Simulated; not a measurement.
# What PBE and MP2 cost for Sn5Cl4

Sn5Cl4 has 9 atoms, and is taken here with a charge of +1 and with spin multiplicity 4, which need not be its ground state. A run at the MP2/def2-SVP level (202 basis functions) finished in 14 s, on 4 threads of an Intel Xeon 6975P-C (Granite Rapids), building on an earlier run. Every run below took under a minute.

Neighbour distances: Sn–Sn 3.04 to 3.43 Å, Sn–Cl 2.57 to 2.76 Å. Single points, run with an electronic-structure code. Settings: def2-SVP (202 functions); unrestricted; no search from other starts; core potential; started from an earlier run. Each run used 4 threads of an Intel Xeon 6975P-C (Granite Rapids).

| Method | Energy (hartree) | Correlation energy (hartree) | Wall time | Notes |
| --- | --- | --- | --- | --- |
| LDA | −2904.21241 | – | 2.7 s |  |
| PBE-D4 | −2911.09433 | – | 4.1 s |  |
| r²SCAN-D4 | −2912.10379 | – | 13 s |  |
| PBE0-D4 | −2911.25713 | – | 12 s |  |
| PBE-QIDH | −2909.40685 | – | 21 s | 40 frozen orbitals |
| MP2 | −2905.19827 | −0.97266 | 14 s | 40 frozen orbitals |

No ratio to PBE-D4 is drawn for the higher levels, because of a start from an earlier run.

The MP2 run was launched with `dft run in.yaml --threads 4 --pin off --events-out ev --progress --plain --max-ram 6963MiB`.

Times are wall-clock times, each measured once on a shared host, where other jobs can slow it. The program was a development build of December 2026, and later builds may differ in speed. Results belong to these settings; their convergence is not shown here.
